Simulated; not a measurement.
# AlGeH4F: results and run times by method

AlGeH4F has 7 atoms, and is taken here with a charge of +1 and with spin multiplicity 2. A run at the CCSD(T)/def2-QZVPP level (336 basis functions) took 35 s, on one NVIDIA H100 GPU and 2 threads of an AMD EPYC 7R13 (Zen 3). Every run below took under a minute.

Neighbour distances: Al–Ge 2.47 Å, Al–F 1.65 Å, Ge–H 1.54 Å, Al–H 1.58 Å. Single points, run with an electronic-structure code. Settings: unrestricted.

| Method | Basis | Energy (hartree) | Correlation energy (hartree) | Wall time | Hardware | Notes |
| --- | --- | --- | --- | --- | --- | --- |
| PBE-D4 | def2-TZVPP (177 functions) | −2420.88667 | – | 3.1 s | 2 threads, AMD EPYC 7R13 (Zen 3) |  |
| r²SCAN-D4 | def2-TZVPP (177 functions) | −2421.35830 | – | 7.0 s | 2 threads, AMD EPYC 7R13 (Zen 3) |  |
| B3LYP-D4 | def2-TZVPP (177 functions) | −2421.51458 | – | 3.9 s | 2 threads, AMD EPYC 7R13 (Zen 3) |  |
| PBE0-D4 | def2-TZVPP (177 functions) | −2420.95897 | – | 3.8 s | 2 threads, AMD EPYC 7R13 (Zen 3) |  |
| ωB97M-V | def2-TZVPP (177 functions) | −2421.25742 | – | 13 s | 2 threads, AMD EPYC 7R13 (Zen 3) |  |
| B2PLYP | def2-TZVPP (177 functions) | −2420.89048 | – | 9.5 s | 2 threads, AMD EPYC 7R13 (Zen 3) | 15 frozen orbitals |
| CCSD(T) | def2-TZVPP (177 functions) | −2419.44138 | −0.61335 | 4.3 s | 1 × NVIDIA H100 + 2 threads, AMD EPYC 7R13 (Zen 3) | 15 frozen orbitals |
| CCSD(T) | def2-QZVPP (336 functions) | −2419.77167 | −0.88793 | 35 s | 1 × NVIDIA H100 + 2 threads, AMD EPYC 7R13 (Zen 3) | 15 frozen orbitals |

No ratio to PBE-D4/def2-TZVPP is drawn for the higher levels, because of different hardware or settings or searches for a lower state.

Another geometry was used too. Neighbour distances: Al–Ge 2.82 Å, Al–F 1.64 Å, Ge–H 1.53 Å, Al–H 1.57 Å. Single points, computed with an electronic-structure code. Settings: def2-TZVP (140 functions); unrestricted. Each run used 1 thread of an Arm Neoverse V1.

| Method | Energy (hartree) | Correlation energy (hartree) | Wall time | Notes |
| --- | --- | --- | --- | --- |
| PBE | −2420.90558 | – | 5.7 s |  |
| HF | −2418.86784 | – | 4.2 s |  |
| MP2 | −2419.41818 | −0.55032 | 6.6 s | 15 frozen orbitals |

No ratio to PBE is drawn for MP2, because of searches for a lower state.

The CCSD(T)/def2-QZVPP run was launched with `dft run in.yaml --threads 2 --pin off --events-out ev --progress --plain --max-ram 22528MiB --backend cuda --devices 0, --max-vram 18GiB`.

Each time is the wall time of a single run on a shared host, where other jobs can slow it. Other jobs may have used the GPU too. The program was a development build of December 2026, and later builds may differ in speed. Unless noted, its times include a search for a lower state from other starts. The results hold for the settings shown, and need not be converged.
